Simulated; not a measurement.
# How long does r²SCAN take for C3H7AlF2O?

C3H7AlF2O (SMILES [CH2+][CH-][O+](C)[AlH-]([F])[F]) has 14 atoms, and is taken here as neutral and with spin multiplicity 1. A run at the r²SCAN-D4/def2-SVP level (137 basis functions) finished in 1.0 s, on 2 threads of an AMD EPYC 9R45 (Zen 5). Every run below took under ten seconds.

Neighbour distances include: Al–F 1.66 Å, Al–O 1.93 Å, C–O 1.38 to 1.42 Å, C–C 1.32 Å. Single points, computed with an electronic-structure code. Each one ran with 2 threads of an AMD EPYC 9R45 (Zen 5).

| Method | Basis | Energy (hartree) | HOMO–LUMO gap (eV) | Wall time | Notes |
| --- | --- | --- | --- | --- | --- |
| r²SCAN-D4 | def2-SVP (137 functions) | −635.39976 | 5.94 | 1.0 s | no search from other starts |
| HF | STO-3G (46 functions) | −625.28407 | – | 0.14 s |  |

No ratio is drawn from the two times, since the runs differ in settings.

The r²SCAN-D4/def2-SVP run was launched with `dft run input.yaml --threads 2 --pin off --max-ram 6090MiB --events-out events.jsonl --progress --plain --runs-dir runs`.

Times are wall-clock times, each measured once on a host shared with other jobs, which makes it rough. The program was a development build of December 2026, and later builds may differ in speed. Unless noted, its times include a search for a lower state from other starts. The results hold for the settings shown, and need not be converged.
